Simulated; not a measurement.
# The cost of calculations on Ga32P33

The system is a supercell of composition Ga32P33 with a charge of +1 per cell. A run at the HSE06 level (65 atoms, 1×1×1 shifted k mesh) took 32 s, on one NVIDIA GB300 GPU and 8 threads of an Arm Neoverse V2. Every run below took under a minute.

Cell: 65 atoms, edges of 10.877 Å, angles of 90°, 19.80 Å³ per atom. Single points with forces, populations and analysis of states, computed with an electronic-structure code. Settings: a 1×1×1 shifted k mesh; no spin polarisation; symmetry off.

| Method | Basis | Gap (eV) | Largest force (eV/Å) | Wall time | Hardware |
| --- | --- | --- | --- | --- | --- |
| PBE | PAW, 420 eV | 1.60 | 0.027 | 7.4 s | 1 × NVIDIA H100 + 2 threads, AMD EPYC 7R13 (Zen 3) |
| r²SCAN | PAW, 500 eV | 1.78 | 0.087 | 12 s | 1 × NVIDIA H100 + 2 threads, AMD EPYC 7R13 (Zen 3) |
| HSE06 | PAW, 420 eV | 2.17 | 0.110 | 32 s | 1 × NVIDIA GB300 + 8 threads, Arm Neoverse V2 |

No ratio to PBE is drawn for r²SCAN or HSE06, since the runs differ in hardware or settings. From PBE to HSE06 the gap goes from 1.60 to 2.17 eV.

The HSE06 run was launched with `dft run in.yaml --threads 8 --pin off --max-ram 118750MiB --runs-dir r --events-out ev --progress --plain --backend cuda --devices 0,`.

Each time is the wall time of a single run on a host shared with other jobs, which makes it rough. Other jobs may have used the GPU too. The program was a development build of December 2026, and later builds may differ in speed. Gaps lie between the cell's highest filled and lowest empty level on the k mesh. The results hold for the settings shown, and need not be converged.
